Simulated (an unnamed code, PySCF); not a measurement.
# Timings for C3H4N2S: CCSD(T) and more

C3H4N2S (SMILES Nc1cnsc1) has 10 atoms, and is taken here as neutral and with spin multiplicity 1. A run at the CCSD(T)/def2-SVP level (108 basis functions) took 12 s in the unnamed code, on 2 threads of an Intel Xeon at 2.7 GHz.

Neighbour distances include: N–S 1.63 Å, C–S 1.72 Å, C–N 1.30 to 1.38 Å, C–C 1.37 to 1.42 Å. NMR calculations, computed with PySCF 2.14.0 (with in-house routines). Settings: density fitting. Each one ran with 1 thread of an Arm Neoverse V1.
- HCTH407 (aug-cc-pVDZ, 178 functions): mean C shielding 64.2 ppm, mean H shielding 26.16 ppm, HOMO–LUMO gap 3.63 eV
- PBE0 (pcSseg-1, 129 functions; also field gradients): mean C shielding 44.8 ppm, mean H shielding 26.19 ppm, HOMO–LUMO gap 5.59 eV

Another geometry was used too. Neighbour distances include: N–S 1.65 Å, C–S 1.72 Å, C–N 1.31 to 1.38 Å, C–C 1.38 to 1.43 Å. Single points, run with the unnamed code. Each one ran with 2 threads of an Intel Xeon at 2.7 GHz.
- MP2 (def2-TZVPP, 253 functions; 10 frozen orbitals): 9.3 s; energy −623.48999 hartree, correlation energy −1.06074 hartree
- CCSD(T) (def2-SVP, 108 functions; 10 frozen orbitals): 12 s; energy −622.94897 hartree, correlation energy −0.92439 hartree

No ratio is drawn from the two times, since the runs differ in settings.

Neighbour distances include: N–S 1.63 Å, C–S 1.72 Å, C–N 1.30 to 1.38 Å, C–C 1.37 to 1.42 Å. Single point, computed with the unnamed code. Settings: def2-SVP (108 functions); no search from other starts. r²SCAN-D4 took 1.7 s on 2 threads of an Intel Xeon at 2.7 GHz. Result: energy −623.95521 hartree.

The CCSD(T)/def2-SVP run was launched with `dft run input.yaml --threads 2 --pin off --max-ram 4350MiB --events-out events.jsonl --progress --plain --runs-dir runs`.

Each time is the wall time of a single run on a shared host, where other jobs can slow it. The unnamed code was a development build of December 2026, and later builds may differ in speed. Unless noted, its times include a search for a lower state from other starts. The results hold for the settings shown, and need not be converged.
